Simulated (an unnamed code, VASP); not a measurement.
# The cost of calculations on Si23AsO47

The system is a supercell of composition Si23AsO47 with a charge of +1 per cell. A run at the HSE06 level (71 atoms, 1×1×1 k mesh) finished in 6.7 min in VASP, on one NVIDIA H100 GPU and 4 MPI ranks on an AMD EPYC 7R13 (Zen 3).

Cell: 71 atoms, edges of 10.042, 10.042 and 11.019 Å, angles of 90°, 90° and 120°, 13.55 Å³ per atom. Single points with forces and stress, run with VASP 6.6.1. Settings: a 1×1×1 k mesh; no spin polarisation.
- PBE (plane waves to 520 eV with PAW (As, O, Si)): 6.3 min with 1 MPI rank on an AMD EPYC (Zen 5); largest force 0.332 eV/Å
- r²SCAN (plane waves to 580 eV with PAW (As, O, Si); also fields on a grid): 18 min with 1 MPI rank on an Intel Xeon Platinum 8488C (Sapphire Rapids); largest force 0.473 eV/Å
- HSE06 (plane waves to 520 eV with PAW (As, O, Si); PRECFOCK = Fast): 6.7 min on one NVIDIA H100 GPU and 4 MPI ranks on an AMD EPYC 7R13 (Zen 3); largest force 0.728 eV/Å

No ratio to PBE is drawn for r²SCAN or HSE06, since the runs differ in hardware and settings. The times of r²SCAN and HSE06 include a first step with PBE, which took 5.1 min and 1.8 min.

The cell is the same as above. Single points with forces, computed with the unnamed code. Settings: no spin polarisation. Hardware for each run: 8 threads of an Intel Xeon 6975P-C (Granite Rapids).
- PBE (plane waves to 420 eV with PAW (an earlier set); 2×2×2 shifted mesh; started from an earlier run; also populations and analysis of states): gap 3.96 eV, largest force 0.056 eV/Å
- r²SCAN (plane waves to 500 eV with PAW (an earlier set); 1×1×1 mesh): gap 4.63 eV, largest force 0.729 eV/Å
- HSE06 (plane waves to 420 eV with PAW (an earlier set); 1×1×1 mesh; started from an earlier run; also populations and analysis of states): gap 5.77 eV, largest force 0.991 eV/Å

No ratio to PBE is drawn for r²SCAN or HSE06, since the runs differ in settings.

Each step of the HSE06 (VASP) run was launched with `mpirun -np 4 vasp_gam > vasp.out`.

Each time is the wall time of a single run on a host shared with other jobs, which makes it rough. Other jobs may have used the GPU too. The unnamed code was a development build of December 2026. Gaps lie between the cell's highest filled and lowest empty level on the k mesh. The 1×1×1 mesh is coarse, and a denser one would cost more. The results hold for the settings shown, and need not be converged.
